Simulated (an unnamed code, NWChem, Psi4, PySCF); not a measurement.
# SiHOCl: results and run times by method

SiHOCl (SMILES O[Si]Cl) has 4 atoms, and is taken here as neutral and with spin multiplicity 1. A run at the CCSD(T)/6-31G* level (55 basis functions) took 1.4 s in the unnamed code, on 1 thread of an Intel Xeon at 2.7 GHz.

Neighbour distances: Si–Cl 2.11 Å, Si–O 1.64 Å, O–H 0.96 Å. Single points, computed with the unnamed code.

| Method | Basis | Energy (hartree) | Correlation energy (hartree) | Wall time | Hardware | Notes |
| --- | --- | --- | --- | --- | --- | --- |
| PBE-D3(BJ) | 6-31G* (55 functions) | −825.12769 | – | 1.4 s | 1 thread, Intel Xeon at 2.7 GHz |  |
| SVWN5 | 6-31G* (55 functions) | −822.37090 | – | 0.45 s | 1 thread, Intel Xeon at 2.7 GHz |  |
| r²SCAN-D4 | 6-31G* (55 functions) | −825.44498 | – | 1.8 s | 1 thread, Intel Xeon at 2.7 GHz |  |
| HF | 6-31G* (55 functions) | −823.90388 | – | 0.49 s | 1 thread, Intel Xeon at 2.7 GHz |  |
| B3LYP-D3(BJ) | 6-31G* (55 functions) | −825.57892 | – | 1.0 s | 1 thread, Intel Xeon at 2.7 GHz |  |
| HSE06-D3(BJ)-ATM | 6-31G* (55 functions) | −825.17156 | – | 2.0 s | 1 thread, Intel Xeon at 2.7 GHz |  |
| ωB97M-V | 6-31G* (55 functions) | −825.48508 | – | 6.0 s | 1 thread, Intel Xeon at 2.7 GHz |  |
| B2PLYP | 6-31G* (55 functions) | −825.20040 | – | 2.0 s | 1 thread, Intel Xeon at 2.7 GHz | 11 frozen orbitals |
| MP2 | 6-31G* (55 functions) | −824.28509 | −0.38121 | 0.56 s | 1 thread, Intel Xeon at 2.7 GHz | 11 frozen orbitals |
| RPA@PBE | 6-31G* (55 functions) | −824.48055 | −0.60651 | 2.0 s | 1 thread, Intel Xeon at 2.7 GHz | 11 frozen orbitals |
| CCSD(T) | 6-31G* (55 functions) | −824.32165 | −0.41777 | 1.4 s | 1 thread, Intel Xeon at 2.7 GHz | 11 frozen orbitals |
| CCSDT | STO-3G (24 functions) | −814.75550 | −0.09907 | 0.38 s | 1 thread, Arm Neoverse V1 | 11 frozen orbitals |
| CCSDT(Q) | STO-3G (24 functions) | −814.75557 | −0.09913 | 0.40 s | 1 thread, Arm Neoverse V1 | 11 frozen orbitals |
| CCSDTQ | STO-3G (24 functions) | −814.75547 | −0.09903 | 6.6 s | 1 thread, Arm Neoverse V1 | 11 frozen orbitals |
| full CI | STO-3G (24 functions) | −814.75541 | – | 2.4 s | 1 thread, Arm Neoverse V1 | 11 frozen orbitals |

On like hardware and at like settings, ωB97M-V/6-31G* took about 4.4 times as long as PBE-D3(BJ)/6-31G*, B2PLYP/6-31G* about 1.4 times and RPA@PBE/6-31G* about 1.5 times. No ratio to PBE-D3(BJ)/6-31G* is drawn for some of the others, because of different hardware or settings or a very short run. MP2/6-31G* gives 91 % of the correlation energy of CCSD(T)/6-31G*.

The geometry is the same as above. Single points, run with PySCF 2.14.0. Settings: STO-3G (24 functions). Hardware for each run: 1 thread of an Intel Xeon Platinum 8488C (Sapphire Rapids).

| Method | Energy (hartree) | Correlation energy (hartree) | HOMO–LUMO gap (eV) | Dipole (D) | Notes |
| --- | --- | --- | --- | --- | --- |
| PBE | −815.69439 | – | 4.43 | 2.24 |  |
| r²SCAN | −816.08431 | – | 4.81 | 2.22 |  |
| B3LYP | −816.12818 | – | 6.17 | 2.22 |  |
| B2PLYP | −815.73824 | – | – | – | 11 frozen orbitals |
| MP2 | −814.73265 | −0.07622 | – | – | 11 frozen orbitals |
| CISD | −814.74691 | −0.09048 | – | – | 11 frozen orbitals |
| CCSD(T) | −814.75495 | −0.09851 | – | – | 11 frozen orbitals |
| CCSDTQ | −814.75547 | −0.09903 | – | – | 11 frozen orbitals |

CCSDTQ lies 0.52 millihartree below CCSD(T).

The geometry is the same as above. Single points, computed with NWChem 7.3.0. Each run used 1 thread of an Intel Xeon 6975P-C (Granite Rapids).

| Method | Basis | Energy (hartree) | Dipole (D) | Notes |
| --- | --- | --- | --- | --- |
| PBE | pcseg-2 (112 functions) | −825.24933 | 0.99 | also forces |
| r²SCAN | pcseg-1 | −825.43292 | – |  |
| PBE0 | 6-31G* (52 functions) | −825.34230 | 1.37 | density fitting |

No ratio to PBE/pcseg-2 is drawn for r²SCAN/pcseg-1 or PBE0/6-31G*, since the runs differ in settings.

The geometry is the same as above. Single points, computed with Psi4 1.11.

| Method | Basis | Energy (hartree) | Correlation energy (hartree) | HOMO–LUMO gap (eV) | Dipole (D) | Hardware | Notes |
| --- | --- | --- | --- | --- | --- | --- | --- |
| HF | def2-SVP (55 functions) | −823.64332 | – | 11.36 | 0.99 | 1 thread, AMD EPYC 7R43 (Zen 3) | also forces |
| PBE0 | def2-SVP (55 functions) | −824.92978 | – | 5.63 | 1.15 | 1 thread, AMD EPYC 7R43 (Zen 3) |  |
| MP2 | cc-pVDZ-F12 (117 functions) | −826.32007 | −0.47132 | – | – | 1 thread, Intel Xeon 6975P-C (Granite Rapids) | 11 frozen orbitals; unrestricted; sfX2C; fitted SCF |
| MP3 | DZP (69 functions) | −824.33312 | −0.40796 | – | – | 1 thread, AMD EPYC 7R43 (Zen 3) | 11 frozen orbitals; density fitting for correlation; Cartesian functions |
| CCSD | aug-cc-pVDZ (86 functions) | −824.42149 | −0.45680 | – | – | 1 thread, AMD EPYC 7R43 (Zen 3) | 11 frozen orbitals |

No ratio to HF/def2-SVP is drawn for the higher levels, since the runs differ in hardware or settings.

The CCSD(T)/6-31G* run was launched with `dft run molecule.yaml --threads 1 --pin off --max-ram 2610MiB --events-out events.jsonl --progress --plain --runs-dir runs`.

Times are wall-clock times, each measured once on a shared host, where other jobs can slow it. The unnamed code was a development build of December 2026, and later builds may differ in speed. Unless noted, its times include a search for a lower state from other starts. Results belong to these settings; their convergence is not shown here.
